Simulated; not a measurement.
# Li3LaSb2: results and run times by method

The system is a crystal of composition Li3LaSb2. A relaxation of cell and atoms at the r²SCAN+rVV10 level (6 atoms, 8×8×8 k mesh) finished in 2.8 min, on 2 threads of an AMD EPYC 7R13 (Zen 3). Every run below took under five minutes.

Starting cell: 6 atoms, space group Immm, edges of 6.731 Å, angles of 142.3°, 134.7° and 60.4°, 21.88 Å³ per atom. Relaxation of cell and atoms, computed with an electronic-structure code. Settings: plane waves to 500 eV with PAW; an 8×8×8 k mesh; no spin polarisation. r²SCAN+rVV10 took 2.8 min on 2 threads of an AMD EPYC 7R13 (Zen 3). Result: relaxed volume 22.40 Å³/atom, no gap.

Starting cell: 6 atoms, space group Immm, edges of 7.161 Å, angles of 147.1°, 135.2° and 56.6°, 23.20 Å³ per atom. Relaxation of cell and atoms, computed with an electronic-structure code. Settings: plane waves to 420 eV with PAW; a 6×6×6 k mesh; no spin polarisation. PBEsol took 43 s on 2 threads of an AMD EPYC 7R13 (Zen 3). Result: relaxed volume 21.88 Å³/atom, no gap.

The r²SCAN+rVV10 run was launched with `dft run input.yaml --threads 2 --pin off --max-ram 29491MiB --backend cpu --events-out ev --progress --plain --runs-dir out`.

Times are wall-clock times, each measured once on a shared host, where other jobs can slow it. The times of the program are those of a development build of December 2026. The results hold for the settings shown, and need not be converged.
